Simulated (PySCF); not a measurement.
What TPSS and MP2 cost for C2H10NSi2

C2H10NSi2 (SMILES C[SiH-]CN[SiH3]) has 15 atoms, and is taken here with a charge of −1 and with spin multiplicity 1. A run at the MP2/6-311+G** level (186 basis functions) finished in 3.2 min in PySCF, on 1 thread of an Intel Xeon at 2.7 GHz.

Neighbour distances include: Si–N 1.69 Å, Si–C 1.91 to 1.92 Å, C–N 1.47 Å, Si–H 1.47 to 1.49 Å. Single points with forces, run with PySCF 2.14.0. Hardware for each run: 1 thread of an Intel Xeon at 2.7 GHz.

Method  Basis                      Energy (hartree)  Correlation energy (hartree)  HOMO–LUMO gap (eV)  Wall time  Notes
TPSS    6-31G* (98 functions)      −715.98212        –                             2.27                94 s
HF      def2-SVP (128 functions)   −713.55124        –                             9.23                22 s
B3LYP   6-31G* (98 functions)      −715.94928        –                             3.28                82 s
PBE0    def2-SVP (128 functions)   −715.25882        –                             3.87                78 s
MP2     6-311+G** (186 functions)  −714.60534        −0.71430                      –                   3.2 min    13 frozen orbitals

On like hardware and at like settings, B3LYP/6-31G* took about 0.87 times as long as TPSS/6-31G*. A ratio under one can come from fewer iterations or a quieter host. No ratio to TPSS/6-31G* is drawn for PBE0/def2-SVP or MP2/6-311+G**, since the runs differ in settings. The highest filled level lies above zero in at least one run, where the extra charge is then held only by the finite basis.

The MP2/6-311+G** run was launched with:
    OMP_NUM_THREADS=1 python run.py

Each time is the wall time of a single run on a shared host, where other jobs can slow it. The results hold for the settings shown, and need not be converged.
